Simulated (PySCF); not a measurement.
# Timings for C3H2ClNSe: KT3 and PBE0

C3H2ClNSe (SMILES Clc1cnc[se]1) has 8 atoms, and is taken here as neutral and with spin multiplicity 1. An NMR calculation at the PBE0 level (210 basis functions) took 40 s in PySCF, on 1 thread of an Intel Xeon Platinum 8259CL (Cascade Lake). Every run below took under a minute.

Neighbour distances include: C–Se 1.88 to 1.89 Å, C–Cl 1.70 Å, C–N 1.28 to 1.35 Å, C–C 1.36 Å. NMR calculations with field gradients, run with PySCF 2.14.0 (with in-house routines). Settings: density fitting. Each one ran with 1 thread of an Intel Xeon Platinum 8259CL (Cascade Lake).
- KT3 (pcSseg-1, 143 functions; continuum solvent, chloroform; also a triplet excitation): 18 s; mean C shielding 42.0 ppm, mean H shielding 23.53 ppm, HOMO–LUMO gap 4.04 eV
- PBE0 (Sadlej pVTZ, 210 functions): 40 s; mean C shielding 40.0 ppm, mean H shielding 23.37 ppm, HOMO–LUMO gap 5.79 eV

No cost ratio is given, since the runs differ in settings.

Each time is the wall time of a single run on a shared host, where other jobs can slow it. Results belong to these settings; their convergence is not shown here.
